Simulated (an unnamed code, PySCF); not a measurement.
# What r²SCAN and CCSD(T) cost for C5H3F3N2

C5H3F3N2 (SMILES FC(F)(F)c1cncnc1) has 13 atoms, and is taken here as neutral and with spin multiplicity 1. A run at the CCSD(T)/def2-SVP level (155 basis functions) needed 5.9 min in the unnamed code, on 2 threads of an AMD EPYC (Zen 3).

Neighbour distances: C–F 1.33 to 1.34 Å, C–N 1.33 Å, C–C 1.39 to 1.50 Å, C–H 1.10 Å. Single points, computed with the unnamed code. Each run used 2 threads of an AMD EPYC (Zen 3).
- MP2 (def2-TZVPP, 352 functions; 10 frozen orbitals): 74 s; energy −600.44688 hartree, correlation energy −1.89544 hartree
- CCSD(T) (def2-SVP, 155 functions; 10 frozen orbitals): 5.9 min; energy −599.41976 hartree, correlation energy −1.58044 hartree

No cost ratio is given, since the runs differ in settings.

Another geometry was used too. Neighbour distances: C–F 1.34 to 1.35 Å, C–N 1.32 Å, C–C 1.39 to 1.50 Å, C–H 1.08 Å. NMR calculation, computed with PySCF 2.14.0 (with in-house routines). Settings: pcSseg-1 (185 functions); density fitting; PBE0. Result: mean C shielding 36.1 ppm, mean H shielding 22.23 ppm, HOMO–LUMO gap 6.14 eV.

Neighbour distances: C–F 1.34 to 1.35 Å, C–N 1.32 Å, C–C 1.39 to 1.50 Å, C–H 1.08 Å. Single point, computed with the unnamed code. Settings: def2-SVP (155 functions); no search from other starts. r²SCAN-D4 took 12 s on 2 threads of an AMD EPYC (Zen 3). Result: energy −600.62708 hartree, HOMO–LUMO gap 4.00 eV.

The CCSD(T)/def2-SVP run was launched with `dft run input.yaml --threads 2 --pin off --max-ram 5220MiB --events-out events.jsonl --progress --plain --runs-dir runs`.

Times are wall-clock times, each measured once on a shared host, where other jobs can slow it. The unnamed code was a development build of December 2026, and later builds may differ in speed. Unless noted, its times include a search for a lower state from other starts. The results hold for the settings shown, and need not be converged.
